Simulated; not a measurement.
# Timings for LiMg: LDA, MP2 and more

LiMg (SMILES [Li][Mg+]) has 2 atoms, and is taken here with a charge of +1 and with spin multiplicity 1. A geometry optimisation at the MP2/def2-TZVPP level (51 basis functions) needed 5.0 s, on 1 thread of an Intel Xeon at 2.5 GHz (Skylake/Cascade Lake).

Neighbour distances at the start: Li–Mg 2.91 Å. Geometry optimisations, computed with an electronic-structure code.

| Method | Basis | Energy (hartree) | Correlation energy (hartree) | Wall time | Hardware | Notes |
| --- | --- | --- | --- | --- | --- | --- |
| B2PLYP | def2-TZVPP (51 functions) | −207.31110 | – | 13 s | 1 thread, Intel Xeon at 2.5 GHz (Skylake/Cascade Lake) | 1 frozen orbital |
| MP2 | def2-TZVPP (51 functions) | −207.08695 | −0.21568 | 5.0 s | 1 thread, Intel Xeon at 2.5 GHz (Skylake/Cascade Lake) | 1 frozen orbital |
| CCSD(T) | cc-pV(T+d)Z | −206.98102 | −0.10227 | 33 s | 2 threads, Intel Xeon at 2.5 GHz (Skylake/Cascade Lake) | 1 frozen orbital |

No ratio to B2PLYP/def2-TZVPP is drawn for MP2/def2-TZVPP or CCSD(T)/cc-pV(T+d)Z, since the runs differ in hardware or settings.

Neighbour distances: Li–Mg 2.91 Å. Single points, run with an electronic-structure code. Settings: def2-TZVPP (51 functions). Hardware for each run: 1 thread of an Arm Neoverse V1.

| Method | Energy (hartree) | Wall time |
| --- | --- | --- |
| LDA | −206.29260 | 0.33 s |
| ωB97M-V | −207.36325 | 2.9 s |

No cost ratio is given, because of a very short run.

The MP2/def2-TZVPP run was launched with `dft run input.yaml --threads 1 --pin off --max-ram 2560MiB --backend cpu --events-out ev --progress --plain --runs-dir out`.

Times are wall-clock times, each measured once on a host shared with other jobs, which makes it rough. The times of the program are those of a development build of December 2026. Unless noted, its times include a search for a lower state from other starts. Results belong to these settings; their convergence is not shown here.
